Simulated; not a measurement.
# The cost of calculations on CH2BFI

CH2BFI has 6 atoms, and is taken here with a charge of +1 and with spin multiplicity 1. A run at the CCSD(T)/def2-TZVPP level (171 basis functions) needed 44 s, on 2 threads of an Intel Xeon Platinum 8488C (Sapphire Rapids). Every run below took under a minute.

Neighbour distances: C–I 2.00 Å, C–F 1.27 Å, B–C 1.55 Å, B–H 1.19 Å. Single points, run with an electronic-structure code. Settings: def2-TZVPP (171 functions); core potential. Each one ran with 2 threads of an Intel Xeon Platinum 8488C (Sapphire Rapids).
- PBE-D4: 1.3 s; energy −461.20974 hartree
- r²SCAN-D4: 2.3 s; energy −461.43484 hartree
- B3LYP-D4: 1.9 s; energy −461.50611 hartree
- PBE0-D4: 1.8 s; energy −461.23287 hartree, HOMO–LUMO gap 4.89 eV
- ωB97M-V: 5.5 s; energy −461.32238 hartree
- CCSD(T) (7 frozen orbitals): 44 s; energy −460.51981 hartree, correlation energy −0.99805 hartree

At the same numerical settings on the same kind of machine, r²SCAN-D4 took about 1.8 times as long as PBE-D4, ωB97M-V about 4.2 times and CCSD(T) about 33 times.

The CCSD(T) run was launched with `dft run in.yaml --threads 2 --pin off --events-out ev --progress --plain --max-ram 4352MiB`.

Each time is the wall time of a single run on a host shared with other jobs, which makes it rough. The program was a development build of December 2026, and later builds may differ in speed. Unless noted, its times include a search for a lower state from other starts. Results belong to these settings; their convergence is not shown here.
